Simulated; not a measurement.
# What r²SCAN and CCSD(T) cost for C2H7GaO3

C2H7GaO3 (SMILES CC[O][Ga]([OH])[OH]) has 13 atoms, and is taken here as neutral and with spin multiplicity 1. A run at the CCSD(T)/def2-SVP level (137 basis functions) took 54 s, on 2 threads of an Arm Neoverse V2.

Neighbour distances include: Ga–O 1.77 to 1.78 Å, C–O 1.41 Å, C–C 1.52 Å, O–H 0.96 Å. Single points, run with an electronic-structure code. Each run used 2 threads of an Arm Neoverse V2.

| Method | Basis | Energy (hartree) | Correlation energy (hartree) | HOMO–LUMO gap (eV) | Dipole (D) | Wall time | Notes |
| --- | --- | --- | --- | --- | --- | --- | --- |
| PBE0 | def2-SVPD (203 functions) | −2229.99389 | – | 7.00 | 0.37 | 11 s | also forces |
| MP2 | def2-TZVPP (301 functions) | −2229.16843 | −1.29863 | – | – | 13 s | 14 frozen orbitals |
| CCSD(T) | def2-SVP (137 functions) | −2228.36518 | −1.11884 | – | – | 54 s | 14 frozen orbitals |

No ratio to PBE0/def2-SVPD is drawn for MP2/def2-TZVPP or CCSD(T)/def2-SVP, since the runs differ in settings.

Another geometry was used too. Neighbour distances include: Ga–O 1.74 to 1.77 Å, C–O 1.41 Å, C–C 1.52 Å, O–H 0.96 Å. Single point, computed with an electronic-structure code. Settings: def2-SVP (137 functions); no search from other starts. r²SCAN-D4 took 3.3 s on 2 threads of an Arm Neoverse V2. Result: energy −2230.38103 hartree, HOMO–LUMO gap 5.59 eV.

The CCSD(T)/def2-SVP run was launched with `dft run input.yaml --threads 2 --pin off --max-ram 6090MiB --events-out events.jsonl --progress --plain --runs-dir runs`.

Times are wall-clock times, each measured once on a shared host, where other jobs can slow it. The times of the program are those of a development build of December 2026. Unless noted, its times include a search for a lower state from other starts. The results hold for the settings shown, and need not be converged.
